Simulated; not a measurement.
# Timings for Li9Nb7O24: PBE, HSE06 and more

The system is a supercell of composition Li9Nb7O24 with a charge of +1 per cell. A run at the HSE06 level (40 atoms, 1×1×1 shifted k mesh) needed 2.0 min, on 8 threads of an Arm Neoverse V2, building on an earlier run. Every run below took under five minutes.

Cell: 40 atoms, edges of 5.550, 11.101 and 11.101 Å, angles of 55.7°, 10.90 Å³ per atom. Single points with forces, computed with an electronic-structure code. Settings: a 1×1×1 shifted k mesh; spin-polarised; total moment held. Each one ran with 8 threads of an Arm Neoverse V2.
- PBE (plane waves to 550 eV with PAW (an earlier set)): 14 s; gap 0.69 eV, largest force 0.035 eV/Å, net moment 1.00 μB
- r²SCAN (plane waves to 500 eV with PAW (an earlier set)): 19 s; gap 1.09 eV, largest force 0.505 eV/Å, net moment 1.00 μB
- HSE06 (plane waves to 420 eV with PAW (an earlier set); started from an earlier run; also populations, field gradients and analysis of states): 2.0 min; gap 2.13 eV, largest force 1.001 eV/Å, net moment 1.00 μB

No ratio to PBE is drawn for r²SCAN or HSE06, since the runs differ in settings.

The HSE06 run was launched with `dft run input.yaml --threads 8 --pin off --max-ram 19783MiB --backend cpu --events-out ev --progress --plain --runs-dir out`.

Each time is the wall time of a single run on a shared host, where other jobs can slow it. The program was a development build of December 2026, and later builds may differ in speed. With spin, its times can include a search for a lower state. Gaps lie between the cell's highest filled and lowest empty level on the k mesh. The 1×1×1 mesh is coarse, and a denser one would cost more. Results belong to these settings; their convergence is not shown here.
